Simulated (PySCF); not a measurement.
# C3H10ClGaS at 2 levels of theory: results, times and hardware

C3H10ClGaS has 16 atoms, and is taken here as neutral and with spin multiplicity 1. An NMR calculation at the PBE0/pcSseg-1 level (190 basis functions) needed 50 s in PySCF, on 1 thread of an Intel Xeon Platinum 8488C (Sapphire Rapids). Every run below took under a minute.

Neighbour distances include: Ga–Cl 2.44 Å, Ga–S 2.60 Å, Ga–C 2.01 Å, C–Cl 1.83 Å. NMR calculations, computed with PySCF 2.14.0 (with in-house routines). Settings: density fitting.

| Method | Basis | Mean C shielding (ppm) | Mean H shielding (ppm) | HOMO–LUMO gap (eV) | Wall time | Hardware | Notes |
| --- | --- | --- | --- | --- | --- | --- | --- |
| PW91 | def2-SVPD (232 functions) | 161.7 | 28.93 | 4.77 | 50 s | 1 thread, Arm Neoverse V1 |  |
| PBE0 | pcSseg-1 (190 functions) | 158.9 | 29.09 | 7.17 | 50 s | 1 thread, Intel Xeon Platinum 8488C (Sapphire Rapids) | also field gradients and fields on a grid |

No cost ratio is given, since the runs differ in hardware and settings.

Times are wall-clock times, each measured once on a host shared with other jobs, which makes it rough. Results belong to these settings; their convergence is not shown here.
